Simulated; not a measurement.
# How long does r²SCAN take for GeSiHF3?

GeSiHF3 (SMILES F[SiH]=[Ge]([F])[F]) has 6 atoms, and is taken here as neutral and with spin multiplicity 1. A run at the r²SCAN-D4/def2-SVP level (97 basis functions) finished in 1.4 s, on 1 thread of an Intel Xeon 6975P-C (Granite Rapids). Every run below took under ten seconds.

Neighbour distances: Ge–Si 2.59 Å, Ge–F 1.83 to 1.92 Å, Si–F 1.62 Å, Si–H 1.47 Å. Single points, computed with an electronic-structure code. Hardware for each run: 1 thread of an Intel Xeon 6975P-C (Granite Rapids).

| Method | Basis | Energy (hartree) | HOMO–LUMO gap (eV) | Wall time | Notes |
| --- | --- | --- | --- | --- | --- |
| r²SCAN-D4 | def2-SVP (97 functions) | −2665.95325 | 2.78 | 1.4 s | no search from other starts |
| HF | STO-3G (43 functions) | −2631.98397 | – | 0.26 s |  |

No cost ratio is given, since the runs differ in settings.

The r²SCAN-D4/def2-SVP run was launched with `dft run input.yaml --threads 1 --pin off --max-ram 2610MiB --events-out events.jsonl --progress --plain --runs-dir runs`.

Times are wall-clock times, each measured once on a host shared with other jobs, which makes it rough. The times of the program are those of a development build of December 2026. Unless noted, its times include a search for a lower state from other starts. The results hold for the settings shown, and need not be converged.
